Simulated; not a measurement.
# CHFSn: results and run times by method

CHFSn (SMILES F.[C][Sn]) has 4 atoms, and is taken here as neutral and with spin multiplicity 1. A run at the r²SCAN-D4/def2-SVP level (59 basis functions) needed 2.4 s, on 1 thread of an AMD EPYC 7R43 (Zen 3).

Neighbour distances: Sn–C 1.87 Å, F–H 0.93 Å. No bond of normal length joins CSn and HF, which come within 2.97 Å. Single points, computed with an electronic-structure code. Hardware for each run: 1 thread of an AMD EPYC 7R43 (Zen 3).
- r²SCAN-D4 (def2-SVP, 59 functions; no search from other starts; core potential): 2.4 s; energy −352.49994 hartree
- HF (STO-3G, 38 functions): 3.6 s; energy −6098.95879 hartree

No ratio is drawn from the two times, since the runs differ in settings.

The r²SCAN-D4/def2-SVP run was launched with `dft run input.yaml --threads 1 --pin off --max-ram 2610MiB --events-out events.jsonl --progress --plain --runs-dir runs`.

Times are wall-clock times, each measured once on a shared host, where other jobs can slow it. The program was a development build of December 2026, and later builds may differ in speed. Unless noted, its times include a search for a lower state from other starts. The results hold for the settings shown, and need not be converged.
